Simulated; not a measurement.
# What PBE and CCSD(T) cost for C2H6FSi

C2H6FSi has 10 atoms, and is taken here as neutral and with spin multiplicity 2. A run at the CCSD(T)/def2-TZVPP level (219 basis functions) finished in 39 s, on 8 threads of an AMD EPYC 9R45 (Zen 5). Every run below took under a minute.

Neighbour distances: Si–F 1.61 Å, C–C 1.32 Å, Si–H 1.49 Å, C–H 1.08 to 1.09 Å. No bond of normal length joins C2H4 and SiH2F, which come within 2.57 Å. Single points, run with an electronic-structure code. Settings: unrestricted. Hardware for each run: 8 threads of an AMD EPYC 9R45 (Zen 5).

| Method | Basis | Energy (hartree) | Correlation energy (hartree) | Wall time | Notes |
| --- | --- | --- | --- | --- | --- |
| LDA | def2-TZVPP (219 functions) | −466.62406 | – | 0.45 s |  |
| PBE-D4 | def2-TZVPP (219 functions) | −468.84682 | – | 0.60 s |  |
| B97M-V | def2-TZVPP (219 functions) | −469.09353 | – | 1.8 s |  |
| r²SCAN-D4 | def2-TZVPP (219 functions) | −469.08668 | – | 1.1 s |  |
| HF | STO-3G (30 functions) | −461.82768 | – | 0.10 s |  |
| B3LYP-D4 | def2-TZVPP (219 functions) | −469.24709 | – | 0.80 s |  |
| PBE0-D4 | def2-TZVPP (219 functions) | −468.88705 | – | 0.90 s |  |
| ωB97M-V | def2-TZVPP (219 functions) | −469.10373 | – | 2.0 s |  |
| B2PLYP | def2-TZVPP (219 functions) | −468.95691 | – | 1.1 s | 8 frozen orbitals |
| MP2 | def2-QZVPP (421 functions) | −468.43641 | −0.74612 | 6.0 s | 8 frozen orbitals |
| RPA@PBE | def2-TZVPP (219 functions) | −468.79642 | −1.17348 | 1.2 s | 8 frozen orbitals |
| CCSD(T) | def2-TZVPP (219 functions) | −468.43210 | −0.75989 | 39 s | 8 frozen orbitals |

No ratio to PBE-D4/def2-TZVPP is drawn for the higher levels, because of different settings or searches for a lower state. ⟨S²⟩ of the unrestricted determinant reaches 1.01, against 0.75 for a pure spin state.

The CCSD(T)/def2-TZVPP run was launched with `dft run in.yaml --threads 8 --pin off --events-out ev --progress --plain --max-ram 19148MiB`.

Times are wall-clock times, each measured once on a host shared with other jobs, which makes it rough. The times of the program are those of a development build of December 2026. Unless noted, its times include a search for a lower state from other starts. The results hold for the settings shown, and need not be converged.
